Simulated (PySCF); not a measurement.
# The cost of calculations on C3H10FNSi2

C3H10FNSi2 (SMILES CN1[SiH2]CC(F)[SiH2]1) has 17 atoms, and is taken here as neutral and with spin multiplicity 1. An NMR calculation at the PBE0/pcSseg-1 level (183 basis functions) took 25 s in PySCF, on 1 thread of an Arm Neoverse V1. Every run below took under a minute.

Neighbour distances include: Si–N 1.73 to 1.74 Å, Si–C 1.90 to 1.92 Å, C–F 1.40 Å, C–N 1.44 Å. NMR calculations, run with PySCF 2.14.0 (with in-house routines). Settings: density fitting. Each run used 1 thread of an Arm Neoverse V1.

| Method | Basis | Mean C shielding (ppm) | Mean H shielding (ppm) | HOMO–LUMO gap (eV) | Wall time | Notes |
| --- | --- | --- | --- | --- | --- | --- |
| PBE0 | pcSseg-1 (183 functions) | 139.4 | 28.01 | 7.07 | 25 s | also field gradients |
| X3LYP | 6-31G* (126 functions) | 147.2 | 28.76 | 6.77 | 14 s |  |

No ratio is drawn from the two times, since the runs differ in settings.

Each time is the wall time of a single run on a shared host, where other jobs can slow it. Results belong to these settings; their convergence is not shown here.
